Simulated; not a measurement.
# Sn3Br8 at 3 levels of theory: results, times and hardware

Sn3Br8 has 11 atoms, and is taken here as neutral and with spin multiplicity 1. A run at the r²SCAN-D4/def2-SVP level (334 basis functions) needed 47 s, on 4 threads of an Arm Neoverse N1, building on an earlier run. Every run below took under a minute.

Neighbour distances: Sn–Br 2.51 to 2.97 Å. Single points, computed with an electronic-structure code. Settings: no search from other starts. Hardware for each run: 4 threads of an Arm Neoverse N1.

| Method | Basis | Energy (hartree) | HOMO–LUMO gap (eV) | Wall time | Notes |
| --- | --- | --- | --- | --- | --- |
| PBE-D4 | def2-SVP (334 functions) | −21231.04893 | 1.65 | 23 s | core potential; started from an earlier run |
| r²SCAN-D4 | def2-SVP (334 functions) | −21234.30081 | 1.93 | 47 s | core potential; started from an earlier run |
| HF | STO-3G (225 functions) | −38247.74194 | 9.93 | 36 s |  |

No ratio to PBE-D4/def2-SVP is drawn for r²SCAN-D4/def2-SVP, because of a start from an earlier run.

The r²SCAN-D4/def2-SVP run was launched with `dft run in.yaml --threads 4 --pin off --events-out ev --progress --plain --max-ram 6963MiB`.

Times are wall-clock times, each measured once on a host shared with other jobs, which makes it rough. The program was a development build of December 2026, and later builds may differ in speed. Results belong to these settings; their convergence is not shown here.
